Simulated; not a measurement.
# GeSiHOF: results and run times by method

GeSiHOF has 5 atoms, and is taken here as neutral and with spin multiplicity 1. A run at the CCSD(T)/def2-TZVP level (153 basis functions) finished in 46 s, on 1 thread of an Intel Xeon Platinum 8488C (Sapphire Rapids). Every run below took under a minute.

Neighbour distances: Ge–F 1.86 Å, Ge–O 1.72 Å, Si–O 1.64 Å, Si–H 1.49 Å. Single points, run with an electronic-structure code. Each run used 1 thread of an Intel Xeon Platinum 8488C (Sapphire Rapids).

| Method | Basis | Energy (hartree) | Wall time | Notes |
| --- | --- | --- | --- | --- |
| r²SCAN-D4 | def2-SVP (83 functions) | −2541.59843 | 1.4 s | no search from other starts |
| HF | STO-3G (38 functions) | −2509.79144 | 0.24 s |  |

No cost ratio is given, since the runs differ in settings.

Another geometry was used too. Neighbour distances: Ge–F 1.76 Å, Ge–O 1.78 Å, Si–O 1.66 Å, Si–H 1.55 Å. Single point, run with an electronic-structure code. Settings: def2-TZVP (153 functions). CCSD(T) (16 frozen orbitals) took 46 s on 1 thread of an Intel Xeon Platinum 8488C (Sapphire Rapids). Result: energy −2540.18201 hartree, correlation energy −0.84920 hartree.

The CCSD(T)/def2-TZVP run was launched with `dft run input.yaml --threads 1 --pin off --max-ram 2610MiB --events-out events.jsonl --progress --plain --runs-dir runs`.

Times are wall-clock times, each measured once on a shared host, where other jobs can slow it. The times of the program are those of a development build of December 2026. Unless noted, its times include a search for a lower state from other starts. Results belong to these settings; their convergence is not shown here.
